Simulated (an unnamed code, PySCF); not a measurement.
# The cost of calculations on C5H6Si

C5H6Si (SMILES C#C[SiH2]C#CC) has 12 atoms, and is taken here as neutral and with spin multiplicity 1. A run at the CCSD(T)/def2-SVP level (118 basis functions) needed 15 s in the unnamed code, on 2 threads of an Intel Xeon at 2.7 GHz.

Neighbour distances: Si–C 1.83 to 1.84 Å, C–C 1.23 to 1.45 Å, Si–H 1.50 Å, C–H 1.08 to 1.11 Å. Single points, run with the unnamed code. Each run used 2 threads of an Intel Xeon at 2.7 GHz.

| Method | Basis | Energy (hartree) | Correlation energy (hartree) | Wall time | Notes |
| --- | --- | --- | --- | --- | --- |
| MP2 | def2-TZVPP (281 functions) | −482.64274 | −0.89371 | 12 s | 10 frozen orbitals |
| CCSD(T) | def2-SVP (118 functions) | −482.24870 | −0.81868 | 15 s | 10 frozen orbitals |

No cost ratio is given, since the runs differ in settings.

Another geometry was used too. Neighbour distances: Si–C 1.84 to 1.85 Å, C–C 1.20 to 1.45 Å, Si–H 1.47 Å, C–H 1.05 to 1.09 Å. TDDFT calculation with polarisability, computed with PySCF 2.14.0 (with in-house routines). Settings: IGLO-II (181 functions); density fitting; PBE0 (3 singlets). Result: lowest singlet excitation 5.97 eV, HOMO–LUMO gap 7.68 eV.

Another geometry was used too. Neighbour distances: Si–C 1.85 Å, C–C 1.20 to 1.45 Å, Si–H 1.47 Å, C–H 1.05 to 1.09 Å. Single point, run with the unnamed code. Settings: def2-SVP (118 functions); no search from other starts. r²SCAN-D4 took 2.0 s on 2 threads of an Intel Xeon at 2.7 GHz. Result: energy −483.13131 hartree.

The CCSD(T)/def2-SVP run was launched with `dft run input.yaml --threads 2 --pin off --max-ram 4350MiB --events-out events.jsonl --progress --plain --runs-dir runs`.

Times are wall-clock times, each measured once on a shared host, where other jobs can slow it. The unnamed code was a development build of December 2026, and later builds may differ in speed. Unless noted, its times include a search for a lower state from other starts. Results belong to these settings; their convergence is not shown here.
